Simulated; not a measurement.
Timings for C8H5NO2Ru: PBE, RPA@PBE and more

C8H5NO2Ru has 17 atoms, and is taken here as neutral and with spin multiplicity 1. A run at the RPA@PBE/def2-SVP level (210 basis functions) took 10 s, on 4 threads of an Intel Xeon at 2.6 GHz, building on an earlier run.

Neighbour distances include: Ru–C 1.86 to 2.28 Å, C–O 1.15 Å, C–N 1.17 Å, C–C 1.42 to 1.44 Å. Single points, run with an electronic-structure code. Settings: no search from other starts. Each run used 4 threads of an Intel Xeon at 2.6 GHz.

Method     Basis                      Energy (hartree)  Correlation energy (hartree)  HOMO–LUMO gap (eV)  Wall time  Notes
PBE-D4     def2-SVP (210 functions)   −607.13356        –                             3.69                4.2 s      core potential; started from an earlier run
r²SCAN-D4  def2-TZVP (411 functions)  −608.05425        –                             4.05                15 s       core potential; started from an earlier run
HF         STO-3G (87 functions)      −4901.33274       –                             12.80               1.6 s
PBE0-D4    def2-SVP (210 functions)   −607.07960        –                             5.86                6.5 s      core potential; started from an earlier run
MP2        def2-SVP (210 functions)   −605.82491        −2.06448                      –                   6.5 s      11 frozen orbitals; core potential; started from an earlier run
RPA@PBE    def2-SVP (210 functions)   −606.59117        −2.96631                      –                   10 s       11 frozen orbitals; core potential; started from an earlier run

No ratio to PBE-D4/def2-SVP is drawn for the higher levels, because of different settings or a start from an earlier run.

The RPA@PBE/def2-SVP run was launched with:
    dft run in.yaml --threads 4 --pin off --events-out ev --progress --plain --max-ram 6963MiB

Times are wall-clock times, each measured once on a host shared with other jobs, which makes it rough. The times of the program are those of a development build of December 2026. Results belong to these settings; their convergence is not shown here.
